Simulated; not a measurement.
# BPH3F3 at 2 levels of theory: results, times and hardware

BPH3F3 has 8 atoms, and is taken here with a charge of −1 and with spin multiplicity 2. A run at the MP2/def2-TZVP level (179 basis functions) needed 2.2 min, on 1 thread of an Intel Xeon Platinum 8259CL (Cascade Lake).

Neighbour distances: P–F 1.57 Å, B–P 1.86 Å, B–H 1.20 Å. Single point, computed with an electronic-structure code. Settings: def2-TZVPD (227 functions); unrestricted; no search from other starts. PBE0 took 24 s on 2 threads of an AMD EPYC (Zen 3). Result: energy −667.31725 hartree.

Another geometry was used too. Neighbour distances: P–F 1.54 Å, B–P 1.83 Å, B–H 1.21 Å. Single point, computed with an electronic-structure code. Settings: def2-TZVP (179 functions); unrestricted. MP2 (9 frozen orbitals) took 2.2 min on 1 thread of an Intel Xeon Platinum 8259CL (Cascade Lake). Result: energy −666.65919 hartree, correlation energy −1.03545 hartree.

The MP2/def2-TZVP run was launched with `dft run input.yaml --threads 1 --pin off --max-ram 3480MiB --events-out events.jsonl --progress --plain --runs-dir runs`.

Each time is the wall time of a single run on a shared host, where other jobs can slow it. The program was a development build of December 2026, and later builds may differ in speed. Unless noted, its times include a search for a lower state from other starts. Results belong to these settings; their convergence is not shown here.
